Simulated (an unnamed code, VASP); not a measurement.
# How long does r²SCAN take for Sr2SeS?

The system is a crystal of composition Sr2SeS. A relaxation of cell and atoms at the r²SCAN+rVV10 level (4 atoms, 6×6×4 k mesh) needed 18 min in VASP, with 1 MPI rank on an Intel Xeon.

Starting cell: 4 atoms, space group P-4m2, edges of 4.754, 4.754 and 6.706 Å, angles of 90°, 37.90 Å³ per atom. Relaxation of cell and atoms, run with VASP 6.6.1. Settings: plane waves to 550 eV with PAW (S, Se, Sr_sv); a 6×6×4 k mesh; no spin polarisation. r²SCAN+rVV10 took 18 min with 1 MPI rank on an Intel Xeon. Result: relaxed volume 38.83 Å³/atom, gap 3.10 eV.

The time of r²SCAN+rVV10 includes a first relaxation with PBE, which took 2.2 min.

Starting cell: 4 atoms, space group P-4m2, edges of 4.361, 4.361 and 6.153 Å, angles of 90°, 29.26 Å³ per atom. Relaxation of cell and atoms, computed with the unnamed code. Settings: plane waves to 420 eV with PAW; a 6×6×4 k mesh; no spin polarisation; PBEsol. Result: relaxed volume 37.90 Å³/atom, gap 2.69 eV.

Each step of the r²SCAN+rVV10 run was launched with `mpirun -np 1 vasp_std > vasp.out`.

Times are wall-clock times, each measured once on a host shared with other jobs, which makes it rough. Gaps are read on the k mesh, which can miss the band edges. The results hold for the settings shown, and need not be converged.
